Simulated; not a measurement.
# How long does CCSD(T) take for CHFLiSi?

CHFLiSi has 5 atoms, and is taken here as neutral and with spin multiplicity 2. A run at the CCSD(T)/def2-TZVPP level (137 basis functions) finished in 66 s, on 2 threads of an Arm Neoverse V1. Every run below took under five minutes.

Neighbour distances include: Si–C 1.76 Å, Li–Si 2.36 Å, C–F 1.31 Å, Li–C 2.08 Å. Single points, computed with an electronic-structure code. Settings: def2-TZVPP (137 functions); unrestricted. Hardware for each run: 2 threads of an Arm Neoverse V1.

| Method | Energy (hartree) | Correlation energy (hartree) | Wall time | Notes |
| --- | --- | --- | --- | --- |
| PBE-D4 | −435.20437 | – | 3.7 s |  |
| r²SCAN-D4 | −435.41778 | – | 8.5 s |  |
| B3LYP-D4 | −435.54257 | – | 4.6 s |  |
| PBE0-D4 | −435.22772 | – | 5.5 s |  |
| ωB97M-V | −435.43936 | – | 21 s |  |
| CCSD(T) | −434.80429 | −0.58504 | 66 s | 7 frozen orbitals |

No ratio to PBE-D4 is drawn for the higher levels, because of different settings or searches for a lower state. ⟨S²⟩ of the unrestricted determinant reaches 1.17, against 0.75 for a pure spin state. The T1 diagnostic reaches 0.052, so coupled cluster is less dependable here than usual.

The CCSD(T) run was launched with `dft run in.yaml --threads 2 --pin off --events-out ev --progress --plain --max-ram 4352MiB`.

Times are wall-clock times, each measured once on a host shared with other jobs, which makes it rough. The program was a development build of December 2026, and later builds may differ in speed. Unless noted, its times include a search for a lower state from other starts. Results belong to these settings; their convergence is not shown here.
